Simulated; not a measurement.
# Timings for C6H5NO2: r²SCAN, CCSD(T) and more

C6H5NO2 (SMILES C=Nc1cccc(=O)o1) has 14 atoms, and is taken here as neutral and with spin multiplicity 1. A run at the CCSD(T)/def2-SVP level (151 basis functions) finished in 54 s, on 4 threads of an Arm Neoverse V2. Every run below took under a minute.

Neighbour distances: C–O 1.20 to 1.41 Å, C–N 1.28 to 1.38 Å, C–C 1.36 to 1.45 Å, C–H 1.09 to 1.10 Å. Single points, run with an electronic-structure code. Each one ran with 4 threads of an Arm Neoverse V2.
- MP2 (def2-TZVPP, 349 functions; 9 frozen orbitals): 14 s; energy −436.00917 hartree, correlation energy −1.58217 hartree
- CCSD(T) (def2-SVP, 151 functions; 9 frozen orbitals): 54 s; energy −435.30746 hartree, correlation energy −1.38065 hartree

No cost ratio is given, since the runs differ in settings.

Another geometry was used too. Neighbour distances: C–O 1.20 to 1.38 Å, C–N 1.26 to 1.37 Å, C–C 1.35 to 1.45 Å, C–H 1.07 to 1.09 Å. Single point, computed with an electronic-structure code. Settings: def2-SVP (151 functions); no search from other starts. r²SCAN-D4 took 2.2 s on 4 threads of an Arm Neoverse V2. Result: energy −436.25587 hartree.

The CCSD(T)/def2-SVP run was launched with `dft run input.yaml --threads 4 --pin off --max-ram 7830MiB --events-out events.jsonl --progress --plain --runs-dir runs`.

Each time is the wall time of a single run on a shared host, where other jobs can slow it. The times of the program are those of a development build of December 2026. Unless noted, its times include a search for a lower state from other starts. Results belong to these settings; their convergence is not shown here.
